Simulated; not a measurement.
# The cost of calculations on CH2MgNSi

CH2MgNSi (SMILES [CH2]1N=[Si][Mg]1) has 6 atoms, and is taken here as neutral and with spin multiplicity 2. A run at the r²SCAN-D4/def2-SVP level (74 basis functions) took 3.3 s, on 2 threads of an Intel Xeon at 2.7 GHz. Every run below took under ten seconds.

Neighbour distances include: Mg–Si 2.57 Å, Si–N 1.63 Å, Mg–C 2.21 Å, C–N 1.39 Å. Single points, computed with an electronic-structure code. Settings: unrestricted. Each run used 2 threads of an Intel Xeon at 2.7 GHz.
- r²SCAN-D4 (def2-SVP, 74 functions; no search from other starts): 3.3 s; energy −583.19777 hartree
- HF (STO-3G, 30 functions): 1.4 s; energy −574.86665 hartree

No ratio is drawn from the two times, since the runs differ in settings. ⟨S²⟩ of the unrestricted determinant reaches 1.80, against 0.75 for a pure spin state.

The r²SCAN-D4/def2-SVP run was launched with `dft run input.yaml --threads 2 --pin off --max-ram 4350MiB --events-out events.jsonl --progress --plain --runs-dir runs`.

Each time is the wall time of a single run on a shared host, where other jobs can slow it. The times of the program are those of a development build of December 2026. Unless noted, its times include a search for a lower state from other starts. The results hold for the settings shown, and need not be converged.
